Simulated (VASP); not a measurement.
# Timings for W2CrCuP4O2: LDA and r²SCAN

The system is an interface cell of composition W2CrCuP4O2. A run at the r²SCAN level (10 atoms, 3×6×3 k mesh) finished in 46 min in VASP, with 4 MPI ranks on an Intel Xeon Platinum 8488C (Sapphire Rapids).

Cell: 10 atoms, edges of 6.471, 3.122 and 7.414 Å, angles of 90.3°, 90.7° and 97°. Single points with forces and stress, computed with VASP 6.6.1.

| Method | Basis | k mesh | Gap (eV) | Largest force (eV/Å) | Net moment (μB) | Wall time | Hardware | Notes |
| --- | --- | --- | --- | --- | --- | --- | --- | --- |
| LDA | PAW (Cr_pv, Cu, O, P, W_sv), 520 eV | 3×6×3 shifted | none | 10.500 | – | 8.0 min | 1 MPI rank, Intel Xeon Platinum 8488C (Sapphire Rapids) | no spin polarisation |
| r²SCAN | PAW (Cr_pv, Cu, O, P, W_sv), 580 eV | 3×6×3 | none | 11.231 | 0.29 | 46 min | 4 MPI ranks, Intel Xeon Platinum 8488C (Sapphire Rapids) | spin-polarised; also populations |

No cost ratio is given, since the runs differ in hardware and settings. The forces show that the atoms are well away from equilibrium. The time of r²SCAN includes a first step with PBE, which took 10 min.

Each step of the r²SCAN run was launched with `mpirun -np 4 vasp_std > vasp.out`.

Each time is the wall time of a single run on a shared host, where other jobs can slow it. The results hold for the settings shown, and need not be converged.
